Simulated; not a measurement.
# Al13Si3C3N13 at 2 levels of theory: results, times and hardware

The system is a periodic cell of composition Al13Si3C3N13. A run at the r²SCAN level (96 atoms, 1×1×1 shifted k mesh) needed 12 s, on one NVIDIA H100 GPU and 2 threads of an AMD EPYC 7R13 (Zen 3). Every run below took under a minute.

Cell: 96 atoms, space group P1, edges of 9.336, 10.781 and 9.993 Å, angles of 90°, 10.48 Å³ per atom. Single point with forces, populations, fields on a grid and analysis of states, run with an electronic-structure code. Settings: plane waves to 500 eV with PAW; a 1×1×1 shifted k mesh; no spin polarisation; symmetry off. r²SCAN took 12 s on one NVIDIA H100 GPU and 2 threads of an AMD EPYC 7R13 (Zen 3). Result: gap 3.89 eV, largest force 0.116 eV/Å.

Starting cell: 96 atoms, space group P1, edges of 9.320, 10.762 and 9.991 Å, angles of 90°, 10.44 Å³ per atom. Relaxation of the atoms and part of the cell, run with an electronic-structure code. Further output: populations and fields on a grid. Settings: plane waves to 420 eV with PAW; a 1×1×1 shifted k mesh; no spin polarisation; symmetry off. PBEsol took 20 s on one NVIDIA H100 GPU and 2 threads of an AMD EPYC 7R13 (Zen 3). Result: relaxed volume 10.48 Å³/atom, gap 3.32 eV.

The r²SCAN run was launched with `dft run in.yaml --threads 2 --pin off --max-ram 30400MiB --runs-dir r --events-out ev --progress --plain --backend cuda --devices 0, --max-vram 18GiB`.

Each time is the wall time of a single run on a host shared with other jobs, which makes it rough. Other jobs may have used the GPU too. The times of the program are those of a development build of December 2026. Gaps are read on the k mesh, which can miss the band edges. Results belong to these settings; their convergence is not shown here.
